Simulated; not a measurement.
# How long does CCSD(T) take for C2H5S?

C2H5S has 8 atoms, and is taken here with a charge of −1 and with spin multiplicity 1. A run at the CCSD(T)/def2-TZVPPD level (210 basis functions) needed 73 s, on 2 threads of an Arm Neoverse V2. Every run below took under five minutes.

Neighbour distances: C–C 1.34 Å, S–H 1.34 to 1.41 Å, C–H 1.10 to 1.11 Å. No bond of normal length joins C2H3 and H2S, which come within 2.17 Å. Single points, run with an electronic-structure code. Settings: def2-TZVPPD (210 functions). Each run used 2 threads of an Arm Neoverse V2.
- PBE-D4: 2.6 s; energy −477.09542 hartree
- r²SCAN-D4: 4.7 s; energy −477.29055 hartree
- B3LYP-D4: 3.9 s; energy −477.40858 hartree
- PBE0-D4: 3.5 s; energy −477.12994 hartree, HOMO–LUMO gap 3.38 eV
- ωB97M-V: 12 s; energy −477.29454 hartree
- CCSD(T) (7 frozen orbitals): 73 s; energy −476.71866 hartree, correlation energy −0.62198 hartree

At the same numerical settings on the same kind of machine, r²SCAN-D4 took about 1.8 times as long as PBE-D4, ωB97M-V about 4.5 times and CCSD(T) about 28 times. The highest filled level lies above zero in at least one run, where the extra charge is then held only by the finite basis.

The CCSD(T) run was launched with `dft run in.yaml --threads 2 --pin off --events-out ev --progress --plain --max-ram 4352MiB`.

Each time is the wall time of a single run on a shared host, where other jobs can slow it. The times of the program are those of a development build of December 2026. Unless noted, its times include a search for a lower state from other starts. The results hold for the settings shown, and need not be converged.
